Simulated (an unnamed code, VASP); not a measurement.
# What PBE and HSE06 cost for Cd2SO

The system is a crystal of composition Cd2SO. A run at the HSE06 level (4 atoms, 6×6×6 k mesh) finished in 3.8 min in the unnamed code, on 2 threads of an Arm Neoverse V1.

Cell: 4 atoms, space group R-3m, edges of 6.204 Å, angles of 33.8°, 16.44 Å³ per atom. Single points with forces, stress and bands on a path, run with the unnamed code. Settings: no spin polarisation. Each one ran with 2 threads of an Arm Neoverse V1.

| Method | Basis | k mesh | Gap (eV) | Pressure (GPa) | Largest force (eV/Å) | Wall time | Notes |
| --- | --- | --- | --- | --- | --- | --- | --- |
| PBE | PAW, 420 eV | 8×8×8 | none | 3.1 | 0.096 | 5.9 s |  |
| r²SCAN | PAW, 500 eV | 8×8×8 | none | 0.0 | 0.003 | 13 s | also fields on a grid |
| HSE06 | PAW, 420 eV | 6×6×6 | none | 0.0 | 0.077 | 3.8 min |  |

No ratio to PBE is drawn for r²SCAN or HSE06, since the runs differ in settings.

Starting cell: 4 atoms, space group R-3m, edges of 6.277 Å, angles of 33.7°, 16.96 Å³ per atom. Relaxation of cell and atoms, run with VASP 6.6.1. Settings: plane waves to 660 eV with PAW (Cd, O, S); an 8×8×8 k mesh; no spin polarisation; r²SCAN with 1 MPI rank on an Intel Xeon. Result: relaxed volume 16.56 Å³/atom, no gap.

r²SCAN includes a first relaxation with PBE.

The HSE06 run was launched with `dft run input.yaml --threads 2 --pin off --max-ram 2211MiB --backend cpu --events-out ev --progress --plain --runs-dir out`.

Each time is the wall time of a single run on a shared host, where other jobs can slow it. The unnamed code was a development build of December 2026, and later builds may differ in speed. The results hold for the settings shown, and need not be converged.
